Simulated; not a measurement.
What LDA and CCSD(T) cost for C2H5BO

C2H5BO (SMILES BC1CO1) has 9 atoms, and is taken here as neutral and with spin multiplicity 1. A run at the CCSD(T)/def2-TZVPP level (194 basis functions) finished in 40 s, on 2 threads of an AMD EPYC 7R43 (Zen 3). Every run below took under a minute.

Neighbour distances include: C–O 1.39 to 1.44 Å, C–C 1.49 Å, B–C 1.53 Å, C–H 1.09 Å. Single points, run with an electronic-structure code. Hardware for each run: 2 threads of an AMD EPYC 7R43 (Zen 3).

Method      Basis                       Energy (hartree)  Correlation energy (hartree)  HOMO–LUMO gap (eV)  Dipole (D)  Wall time  Notes
LDA         def2-TZVPP (194 functions)  −177.71675        –                             3.62                –           0.95 s
BLYP-D4     def2-TZVPP (194 functions)  −179.23321        –                             3.81                –           1.6 s
B97M-V      def2-TZVPP (194 functions)  −179.27853        –                             4.55                –           7.0 s
r²SCAN-D4   def2-TZVPP (194 functions)  −179.18416        –                             4.46                1.66        3.7 s      also forces
HSE06-D4    def2-TZVPP (194 functions)  −179.06734        –                             5.62                –           2.3 s
PBE0-D4     def2-TZVPP (194 functions)  −179.07773        –                             6.41                –           2.4 s
r²SCANh-D4  def2-TZVPP (194 functions)  −179.17561        –                             5.43                –           3.5 s
PBE-QIDH    def2-TZVPP (194 functions)  −179.04504        –                             –                   –           3.9 s      4 frozen orbitals
MP2         def2-QZVPP (378 functions)  −178.91003        −0.71298                      –                   –           14 s       4 frozen orbitals
RPA@PBE     def2-TZVPP (194 functions)  −179.24441        −1.09699                      –                   –           3.6 s      4 frozen orbitals
CCSD(T)     def2-TZVPP (194 functions)  −178.91332        −0.72465                      –                   –           40 s       4 frozen orbitals

With matching settings and hardware, PBE-QIDH/def2-TZVPP took about 2.5 times as long as BLYP-D4/def2-TZVPP, RPA@PBE/def2-TZVPP about 2.3 times and CCSD(T)/def2-TZVPP about 26 times. No ratio to BLYP-D4/def2-TZVPP is drawn for r²SCAN-D4/def2-TZVPP or MP2/def2-QZVPP, since the runs differ in settings.

The CCSD(T)/def2-TZVPP run was launched with:
    dft run in.yaml --threads 2 --pin off --events-out ev --progress --plain --max-ram 4352MiB

Each time is the wall time of a single run on a shared host, where other jobs can slow it. The program was a development build of December 2026, and later builds may differ in speed. Unless noted, its times include a search for a lower state from other starts. Results belong to these settings; their convergence is not shown here.
